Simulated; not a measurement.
# C5H6Si: results and run times by method

C5H6Si (SMILES C#CC([SiH3])C#C) has 12 atoms, and is taken here as neutral and with spin multiplicity 1. A run at the CCSD(T)/def2-SVP level (118 basis functions) needed 16 s, on 2 threads of an Arm Neoverse V2. Every run below took under a minute.

Neighbour distances: Si–C 1.93 Å, C–C 1.21 to 1.46 Å, Si–H 1.49 Å, C–H 1.07 to 1.11 Å. Single points, run with an electronic-structure code. Each run used 2 threads of an Arm Neoverse V2.

| Method | Basis | Energy (hartree) | Correlation energy (hartree) | Wall time | Notes |
| --- | --- | --- | --- | --- | --- |
| MP2 | def2-TZVPP (281 functions) | −482.60102 | −0.89473 | 9.6 s | 10 frozen orbitals |
| CCSD(T) | def2-SVP (118 functions) | −482.21029 | −0.82109 | 16 s | 10 frozen orbitals |

No cost ratio is given, since the runs differ in settings.

Another geometry was used too. Neighbour distances: Si–C 1.93 Å, C–C 1.20 to 1.45 Å, Si–H 1.46 Å, C–H 1.05 to 1.10 Å. Single point, run with an electronic-structure code. Settings: def2-SVP (118 functions); no search from other starts. r²SCAN-D4 took 2.5 s on 2 threads of an Arm Neoverse V2. Result: energy −483.08923 hartree, HOMO–LUMO gap 6.27 eV.

The CCSD(T)/def2-SVP run was launched with `dft run input.yaml --threads 2 --pin off --max-ram 5220MiB --events-out events.jsonl --progress --plain --runs-dir runs`.

Each time is the wall time of a single run on a host shared with other jobs, which makes it rough. The program was a development build of December 2026, and later builds may differ in speed. Unless noted, its times include a search for a lower state from other starts. The results hold for the settings shown, and need not be converged.
